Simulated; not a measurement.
# What r²SCAN and CCSD(T) cost for CH5AgGeO

CH5AgGeO (SMILES C[O][GeH2][Ag]) has 9 atoms, and is taken here as neutral and with spin multiplicity 1. A run at the CCSD(T)/def2-SVP level (116 basis functions) finished in 25 s, on 2 threads of an Intel Xeon at 2.7 GHz. Every run below took under a minute.

Neighbour distances include: Ag–Ge 2.48 Å, Ge–O 1.80 Å, C–O 1.40 Å, Ge–H 1.54 to 1.56 Å. Single points, computed with an electronic-structure code. Settings: core potential. Each one ran with 2 threads of an Intel Xeon at 2.7 GHz.

| Method | Basis | Energy (hartree) | Correlation energy (hartree) | Wall time | Notes |
| --- | --- | --- | --- | --- | --- |
| MP2 | def2-TZVPP (236 functions) | −2338.53748 | −1.35798 | 8.7 s | 11 frozen orbitals |
| CCSD(T) | def2-SVP (116 functions) | −2337.68638 | −0.94484 | 25 s | 11 frozen orbitals |

No ratio is drawn from the two times, since the runs differ in settings.

Another geometry was used too. Neighbour distances include: Ag–Ge 2.47 Å, Ge–O 1.80 Å, C–O 1.39 Å, Ge–H 1.51 to 1.54 Å. Single point, computed with an electronic-structure code. Settings: def2-SVP (116 functions); no search from other starts; core potential. r²SCAN-D4 took 2.0 s on 2 threads of an Intel Xeon at 2.7 GHz. Result: energy −2339.93523 hartree.

The CCSD(T)/def2-SVP run was launched with `dft run input.yaml --threads 2 --pin off --max-ram 4350MiB --events-out events.jsonl --progress --plain --runs-dir runs`.

Each time is the wall time of a single run on a host shared with other jobs, which makes it rough. The program was a development build of December 2026, and later builds may differ in speed. Unless noted, its times include a search for a lower state from other starts. Results belong to these settings; their convergence is not shown here.
